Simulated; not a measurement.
# What r²SCAN and CCSD(T) cost for C7H6BP

C7H6BP (SMILES Bc1pcccc1C#C) has 15 atoms, and is taken here as neutral and with spin multiplicity 1. A run at the CCSD(T)/def2-SVP level (160 basis functions) needed 1.8 min, on 2 threads of an Arm Neoverse V2.

Neighbour distances include: C–P 1.74 to 1.76 Å, C–C 1.21 to 1.44 Å, B–C 1.55 Å, C–H 1.07 to 1.10 Å. Single points, computed with an electronic-structure code. Each one ran with 2 threads of an Arm Neoverse V2.

| Method | Basis | Energy (hartree) | Correlation energy (hartree) | Wall time | Notes |
| --- | --- | --- | --- | --- | --- |
| MP2 | def2-TZVPP (374 functions) | −635.33293 | −1.32534 | 38 s | 13 frozen orbitals |
| CCSD(T) | def2-SVP (160 functions) | −634.76855 | −1.19863 | 1.8 min | 13 frozen orbitals |

No cost ratio is given, since the runs differ in settings.

Another geometry was used too. Neighbour distances include: C–P 1.74 to 1.76 Å, C–C 1.20 to 1.42 Å, B–C 1.54 Å, C–H 1.05 to 1.08 Å. Single point, computed with an electronic-structure code. Settings: def2-SVP (160 functions); no search from other starts. r²SCAN-D4 took 5.1 s on 2 threads of an Arm Neoverse V2. Result: energy −635.92768 hartree, HOMO–LUMO gap 3.23 eV.

The CCSD(T)/def2-SVP run was launched with `dft run input.yaml --threads 2 --pin off --max-ram 5220MiB --events-out events.jsonl --progress --plain --runs-dir runs`.

Each time is the wall time of a single run on a shared host, where other jobs can slow it. The program was a development build of December 2026, and later builds may differ in speed. Unless noted, its times include a search for a lower state from other starts. Results belong to these settings; their convergence is not shown here.
